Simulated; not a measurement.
# How long does CCSD(T) take for CH2Se?

CH2Se has 4 atoms, and is taken here as neutral and with spin multiplicity 1. A run at the CCSD(T)/def2-TZVPP level (107 basis functions) finished in 7.0 s, on 2 threads of an Arm Neoverse V1.

Neighbour distances: C–Se 1.76 Å, Se–H 1.52 Å. Single points, computed with an electronic-structure code. Settings: def2-TZVPP (107 functions). Hardware for each run: 2 threads of an Arm Neoverse V1.

| Method | Energy (hartree) | Correlation energy (hartree) | HOMO–LUMO gap (eV) | Wall time | Notes |
| --- | --- | --- | --- | --- | --- |
| PBE-D4 | −2440.21811 | – | – | 0.80 s |  |
| r²SCAN-D4 | −2440.58717 | – | – | 1.9 s |  |
| B3LYP-D4 | −2440.66526 | – | – | 1.1 s |  |
| PBE0-D4 | −2440.28720 | – | 3.00 | 1.1 s |  |
| ωB97M-V | −2440.46124 | – | – | 3.7 s |  |
| CCSD(T) | −2439.10415 | −0.47519 | – | 7.0 s | 10 frozen orbitals |

At the same numerical settings on the same kind of machine, ωB97M-V took about 2.0 times as long as r²SCAN-D4, and CCSD(T) about 3.7 times.

The CCSD(T) run was launched with `dft run in.yaml --threads 2 --pin off --events-out ev --progress --plain --max-ram 4352MiB`.

Each time is the wall time of a single run on a host shared with other jobs, which makes it rough. The times of the program are those of a development build of December 2026. Unless noted, its times include a search for a lower state from other starts. Results belong to these settings; their convergence is not shown here.
